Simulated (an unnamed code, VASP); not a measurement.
# GaO2: results and run times by method

The system is a crystal of composition GaO2. A relaxation of the atoms at the r²SCAN level (12 atoms, 8×8×4 k mesh) took 3.1 min in the unnamed code, on 2 threads of an Arm Neoverse V1, building on an earlier run.

Starting cell: 12 atoms, space group P6_3/mmc, edges of 5.167, 5.167 and 8.458 Å, angles of 90°, 90° and 60°, 16.30 Å³ per atom. Relaxation of the atoms, computed with the unnamed code. Further output: DOS, Bader charges, populations and fields on a grid. Settings: plane waves to 500 eV with PAW; an 8×8×4 k mesh; no spin polarisation; started from an earlier run. r²SCAN took 3.1 min on 2 threads of an Arm Neoverse V1. Result: no gap.

Another cell: 12 atoms, space group P6_3/mmc, edges of 5.958, 5.958 and 9.745 Å, angles of 90°, 90° and 120°, 24.97 Å³ per atom. Single point with forces, stress and populations, run with VASP 6.6.1. Settings: plane waves to 520 eV with PAW (Ga_d, O); a 6×6×2 k mesh; spin-polarised; PBE. Result: no gap, pressure 0.3 GPa, net moment 4.00 μB.

A busy host probably lengthened the run of PBE.

The r²SCAN run was launched with `dft run input.yaml --threads 2 --pin off --max-ram 2560MiB --backend cpu --events-out ev --progress --plain --runs-dir out`.

Each time is the wall time of a single run on a host shared with other jobs, which makes it rough. The unnamed code was a development build of December 2026, and later builds may differ in speed. The results hold for the settings shown, and need not be converged.
